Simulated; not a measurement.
# CH6F2GeSi: results and run times by method

CH6F2GeSi (SMILES [CH3][Ge]([F])([F])[SiH3]) has 11 atoms, and is taken here as neutral and with spin multiplicity 1. A run at the CCSD(T)/def2-TZVPP level (267 basis functions) took 4.6 s, on one NVIDIA H100 GPU and 2 threads of an AMD EPYC 7R13 (Zen 3). Every run below took under a minute.

Neighbour distances include: Ge–Si 2.39 Å, Ge–F 1.74 Å, Ge–C 1.93 Å, Si–H 1.48 Å. Single points, run with an electronic-structure code.

| Method | Basis | Energy (hartree) | Correlation energy (hartree) | HOMO–LUMO gap (eV) | Dipole (D) | Wall time | Hardware | Notes |
| --- | --- | --- | --- | --- | --- | --- | --- | --- |
| PBE-D4 | def2-TZVPP (267 functions) | −2607.39729 | – | 6.07 | 3.05 | 3.8 s | 2 threads, AMD EPYC 7R13 (Zen 3) | also forces |
| r²SCAN-D4 | def2-TZVPP (267 functions) | −2607.96846 | – | 6.62 | 3.16 | 7.0 s | 2 threads, AMD EPYC 7R13 (Zen 3) | also forces |
| B3LYP-D4 | def2-TZVPP (267 functions) | −2608.19518 | – | 7.77 | 3.24 | 8.6 s | 2 threads, AMD EPYC 7R13 (Zen 3) | also forces |
| PBE0-D4 | def2-TZVPP (267 functions) | −2607.48781 | – | 8.18 | – | 5.5 s | 2 threads, AMD EPYC 7R13 (Zen 3) |  |
| ωB97M-V | def2-TZVPP (267 functions) | −2607.88938 | – | 12.01 | 3.24 | 19 s | 2 threads, AMD EPYC 7R13 (Zen 3) | also forces |
| B2PLYP | def2-TZVPP (267 functions) | −2607.47520 | – | – | – | 10 s | 2 threads, AMD EPYC 7R13 (Zen 3) | 17 frozen orbitals |
| MP2 | def2-QZVPP (510 functions) | −2606.20538 | −1.38869 | – | – | 4.9 s | 1 × NVIDIA H100 + 2 threads, AMD EPYC 7R13 (Zen 3) | 17 frozen orbitals |
| CCSD(T) | def2-TZVPP (267 functions) | −2605.87974 | −1.12580 | – | – | 4.6 s | 1 × NVIDIA H100 + 2 threads, AMD EPYC 7R13 (Zen 3) | 17 frozen orbitals |

On like hardware and at like settings, r²SCAN-D4/def2-TZVPP took about 1.8 times as long as PBE-D4/def2-TZVPP, and ωB97M-V/def2-TZVPP about 5.0 times. No ratio to PBE-D4/def2-TZVPP is drawn for some of the others, since the runs differ in hardware or settings.

Neighbour distances at the start include: Ge–Si 2.40 Å, Ge–F 1.76 Å, Ge–C 1.95 Å, Si–H 1.50 Å. Geometry optimisation, run with an electronic-structure code. Settings: def2-TZVP (214 functions). PBE0-D4 took 16 s on one NVIDIA H100 GPU and 2 threads of an AMD EPYC 7R13 (Zen 3). Result: energy −2607.48620 hartree, dipole 3.24 D.

The CCSD(T)/def2-TZVPP run was launched with `dft run in.yaml --threads 2 --pin off --events-out ev --progress --plain --max-ram 22528MiB --backend cuda --devices 0, --max-vram 18GiB`.

Times are wall-clock times, each measured once on a shared host, where other jobs can slow it. Other jobs may have used the GPU too. The program was a development build of December 2026, and later builds may differ in speed. Unless noted, its times include a search for a lower state from other starts. Results belong to these settings; their convergence is not shown here.
